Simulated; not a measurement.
# Timings for C4H5F3: LDA, CCSD(T) and more

C4H5F3 (SMILES CC=C(F)C(F)F) has 12 atoms, and is taken here as neutral and with spin multiplicity 1. A run at the CCSD(T)/def2-TZVPP level (287 basis functions) needed 5.3 min, on 4 threads of an Intel Xeon Platinum 8488C (Sapphire Rapids).

Neighbour distances: C–F 1.34 to 1.36 Å, C–C 1.32 to 1.49 Å, C–H 1.08 to 1.10 Å. Single points, run with an electronic-structure code. Each one ran with 4 threads of an Intel Xeon Platinum 8488C (Sapphire Rapids).

| Method | Basis | Energy (hartree) | Correlation energy (hartree) | HOMO–LUMO gap (eV) | Dipole (D) | Wall time | Notes |
| --- | --- | --- | --- | --- | --- | --- | --- |
| LDA | def2-TZVPP (287 functions) | −451.79726 | – | 5.26 | – | 1.3 s |  |
| revPBE-D4 | def2-TZVPP (287 functions) | −455.01103 | – | 5.35 | – | 2.3 s |  |
| B97M-V | def2-TZVPP (287 functions) | −455.02962 | – | 5.90 | – | 6.5 s |  |
| r²SCAN-D4 | def2-TZVPP (287 functions) | −454.91959 | – | 5.78 | 1.96 | 3.7 s | also forces |
| HSE06-D4 | def2-TZVPP (287 functions) | −454.64571 | – | 6.81 | – | 3.9 s |  |
| PBE0-D4 | def2-TZVPP (287 functions) | −454.66700 | – | 7.60 | – | 2.6 s |  |
| r²SCANh-D4 | def2-TZVPP (287 functions) | −454.89596 | – | 6.62 | – | 3.9 s |  |
| PBE-QIDH | def2-TZVPP (287 functions) | −454.59831 | – | – | – | 6.5 s | 7 frozen orbitals |
| MP2 | def2-QZVPP (549 functions) | −454.39390 | −1.50734 | – | – | 24 s | 7 frozen orbitals |
| RPA@PBE | def2-TZVPP (287 functions) | −454.95008 | −2.16484 | – | – | 6.0 s | 7 frozen orbitals |
| CCSD(T) | def2-TZVPP (287 functions) | −454.34263 | −1.47571 | – | – | 5.3 min | 7 frozen orbitals |

At the same numerical settings on the same kind of machine, PBE-QIDH/def2-TZVPP took about 5.0 times as long as LDA/def2-TZVPP, RPA@PBE/def2-TZVPP about 4.6 times and CCSD(T)/def2-TZVPP about 250 times. No ratio to LDA/def2-TZVPP is drawn for r²SCAN-D4/def2-TZVPP or MP2/def2-QZVPP, since the runs differ in settings.

The CCSD(T)/def2-TZVPP run was launched with `dft run in.yaml --threads 4 --pin off --events-out ev --progress --plain --max-ram 11315MiB`.

Times are wall-clock times, each measured once on a host shared with other jobs, which makes it rough. The times of the program are those of a development build of December 2026. Unless noted, its times include a search for a lower state from other starts. Results belong to these settings; their convergence is not shown here.
